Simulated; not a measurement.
# Timings for C4H9F3HfO: LDA, CCSD(T) and more

C4H9F3HfO (SMILES CC(C)(C)[O][Hf]([F])([F])[F]) has 18 atoms, and is taken here as neutral and with spin multiplicity 1. A run at the CCSD(T)/def2-TZVPP level (430 basis functions) took 33 s, on one NVIDIA H100 GPU and 4 threads of an AMD EPYC 7R13 (Zen 3).

Neighbour distances include: Hf–F 1.91 Å, Hf–O 1.89 Å, C–O 1.42 Å, C–C 1.52 Å. Single points, computed with an electronic-structure code. Settings: core potential. Each run used one NVIDIA H100 GPU and 4 threads of an AMD EPYC 7R13 (Zen 3).

| Method | Basis | Energy (hartree) | Correlation energy (hartree) | HOMO–LUMO gap (eV) | Dipole (D) | Wall time | Notes |
| --- | --- | --- | --- | --- | --- | --- | --- |
| LDA | def2-TZVPP (430 functions) | −577.16142 | – | 6.13 | – | 3.9 s |  |
| revPBE-D4 | def2-TZVPP (430 functions) | −581.10659 | – | 6.25 | – | 4.1 s |  |
| B97M-V | def2-TZVPP (430 functions) | −581.08387 | – | 6.66 | – | 6.0 s |  |
| r²SCAN-D4 | def2-TZVPP (430 functions) | −580.97403 | – | 7.00 | 3.28 | 5.5 s | also forces |
| HSE06-D4 | def2-TZVPP (430 functions) | −580.60646 | – | 7.64 | – | 3.7 s |  |
| PBE0-D4 | def2-TZVPP (430 functions) | −580.63395 | – | 8.40 | – | 3.2 s |  |
| r²SCAN0-D4 | def2-TZVPP (430 functions) | −580.86076 | – | 8.91 | – | 3.2 s |  |
| PBE-QIDH | def2-TZVPP (430 functions) | −580.48241 | – | – | – | 4.5 s | 8 frozen orbitals |
| MP2 | def2-QZVPP (807 functions) | −580.17270 | −2.19434 | – | – | 7.5 s | 8 frozen orbitals |
| RPA@PBE | def2-TZVPP (430 functions) | −580.93233 | −3.10607 | – | – | 11 s | 8 frozen orbitals |
| CCSD(T) | def2-TZVPP (430 functions) | −580.06840 | −2.11564 | – | – | 33 s | 8 frozen orbitals |

No ratio to LDA/def2-TZVPP is drawn for the higher levels, because of different settings or a GPU on a shared host.

The CCSD(T)/def2-TZVPP run was launched with `dft run in.yaml --threads 4 --pin off --events-out ev --progress --plain --max-ram 66560MiB --backend cuda --devices 0, --max-vram 37GiB`.

Times are wall-clock times, each measured once on a shared host, where other jobs can slow it. Other jobs may have used the GPU too. The program was a development build of December 2026, and later builds may differ in speed. Unless noted, its times include a search for a lower state from other starts. Results belong to these settings; their convergence is not shown here.
